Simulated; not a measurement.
# Timings for C3H8OZn: SVWN5 and ωB97X-V

C3H8OZn has 13 atoms, and is taken here with a charge of +1 and with spin multiplicity 2. A run at the ωB97X-V/def2-TZVPP level (300 basis functions) needed 51 s, on 4 threads of an Arm Neoverse V2. Every run below took under a minute.

Neighbour distances include: Zn–O 1.78 Å, C–O 1.40 Å, C–C 1.52 Å, Zn–H 1.51 Å. Single point with forces, run with an electronic-structure code. Settings: cc-pVTZ (300 functions); unrestricted. SVWN5 took 32 s on 4 threads of an Arm Neoverse V2. Result: energy −1968.99127 hartree.

Another geometry was used too. Neighbour distances include: Zn–O 1.70 Å, C–O 1.34 Å, C–C 1.46 to 1.64 Å, Zn–H 1.48 Å. No bond of normal length joins C3H6OZn, H and H, which come within 1.47 Å. The geometry need not be a minimum. Single point with forces, run with an electronic-structure code. Settings: def2-TZVPP (300 functions); unrestricted. ωB97X-V took 51 s on 4 threads of an Arm Neoverse V2. Result: energy −1973.06095 hartree.

The ωB97X-V/def2-TZVPP run was launched with `dft run in.yaml --threads 4 --pin off --events-out ev --progress --plain --max-ram 11315MiB`.

Each time is the wall time of a single run on a shared host, where other jobs can slow it. The program was a development build of December 2026, and later builds may differ in speed. Unless noted, its times include a search for a lower state from other starts. The results hold for the settings shown, and need not be converged.
